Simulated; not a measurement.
AlNH6S: results and run times by method

AlNH6S has 9 atoms, and is taken here as neutral and with spin multiplicity 1. A run at the CCSD(T)/def2-TZVPP level (199 basis functions) took 43 s, on 2 threads of an Arm Neoverse V1. Every run below took under a minute.

Neighbour distances include: Al–S 2.24 Å, Al–N 2.05 Å, S–H 1.34 Å, Al–H 1.59 to 1.60 Å. Single points, run with an electronic-structure code. Each run used 2 threads of an Arm Neoverse V1.

Method     Basis                       Energy (hartree)  Correlation energy (hartree)  HOMO–LUMO gap (eV)  Wall time  Notes
BLYP-D4    def2-TZVPP (199 functions)  −699.07712        –                             –                   2.1 s
PBE-D4     def2-TZVPP (199 functions)  −698.71235        –                             –                   2.0 s
B97M-V     def2-TZVPP (199 functions)  −698.93533        –                             –                   9.5 s
r²SCAN-D4  def2-TZVPP (199 functions)  −699.01071        –                             –                   4.5 s
B3LYP-D4   def2-TZVPP (199 functions)  −699.15532        –                             –                   2.5 s
PBE0-D4    def2-TZVPP (199 functions)  −698.77873        –                             6.50                2.8 s
ωB97M-V    def2-TZVPP (199 functions)  −699.02006        –                             –                   9.5 s
PBE-QIDH   def2-TZVPP (199 functions)  −698.59703        –                             –                   5.5 s      11 frozen orbitals
MP2        def2-QZVPP (377 functions)  −698.07515        −0.54240                      –                   17 s       11 frozen orbitals
RPA@PBE    def2-TZVPP (199 functions)  −698.35759        −0.88374                      –                   4.3 s      11 frozen orbitals
CCSD(T)    def2-TZVPP (199 functions)  −698.08052        −0.56927                      –                   43 s       11 frozen orbitals

On like hardware and at like settings, PBE-QIDH/def2-TZVPP took about 2.8 times as long as PBE-D4/def2-TZVPP, RPA@PBE/def2-TZVPP about 2.1 times and CCSD(T)/def2-TZVPP about 21 times. No ratio to PBE-D4/def2-TZVPP is drawn for MP2/def2-QZVPP, since the runs differ in settings.

The CCSD(T)/def2-TZVPP run was launched with:
    dft run in.yaml --threads 2 --pin off --events-out ev --progress --plain --max-ram 4352MiB

Times are wall-clock times, each measured once on a shared host, where other jobs can slow it. The times of the program are those of a development build of December 2026. Unless noted, its times include a search for a lower state from other starts. The results hold for the settings shown, and need not be converged.
